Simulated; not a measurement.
CH6FN3Si at 8 levels of theory: results, times and hardware

CH6FN3Si (SMILES C=N[Si](N)(N)F) has 12 atoms, and is taken here as neutral and with spin multiplicity 1. A run at the CCSD(T)/def2-TZVPP level (281 basis functions) finished in 2.9 min, on 4 threads of an Intel Xeon at 2.6 GHz.

Neighbour distances include: Si–F 1.61 Å, Si–N 1.69 to 1.74 Å, C–N 1.26 Å, N–H 1.00 to 1.01 Å. Single points, run with an electronic-structure code. Each run used 4 threads of an Intel Xeon at 2.6 GHz.

Method     Basis                       Energy (hartree)  Correlation energy (hartree)  HOMO–LUMO gap (eV)  Dipole (D)  Wall time  Notes
PBE-D4     def2-TZVPP (281 functions)  −595.11011        –                             3.62                0.60        2.5 s      also forces
r²SCAN-D4  def2-TZVPP (281 functions)  −595.42225        –                             4.12                0.54        4.1 s      also forces
PBE0-D4    def2-TZVPP (281 functions)  −595.14994        –                             6.19                –           2.9 s
ωB97M-V    def2-TZVPP (281 functions)  −595.48428        –                             10.78               0.47        10 s       also forces
ωB97X-V    def2-TZVPP (281 functions)  −595.45575        –                             10.99               –           7.0 s
B2PLYP     def2-TZVPP (281 functions)  −595.27011        –                             –                   –           5.5 s      10 frozen orbitals
MP2        def2-QZVPP (535 functions)  −594.64571        −1.23592                      –                   –           22 s       10 frozen orbitals
CCSD(T)    def2-TZVPP (281 functions)  −594.60742        −1.22215                      –                   –           2.9 min    10 frozen orbitals

With matching settings and hardware, r²SCAN-D4/def2-TZVPP took about 1.6 times as long as PBE-D4/def2-TZVPP, and ωB97M-V/def2-TZVPP about 4.0 times. No ratio to PBE-D4/def2-TZVPP is drawn for the other higher levels, since the runs differ in settings.

The CCSD(T)/def2-TZVPP run was launched with:
    dft run in.yaml --threads 4 --pin off --events-out ev --progress --plain --max-ram 10444MiB

Each time is the wall time of a single run on a host shared with other jobs, which makes it rough. The times of the program are those of a development build of December 2026. Unless noted, its times include a search for a lower state from other starts. Results belong to these settings; their convergence is not shown here.
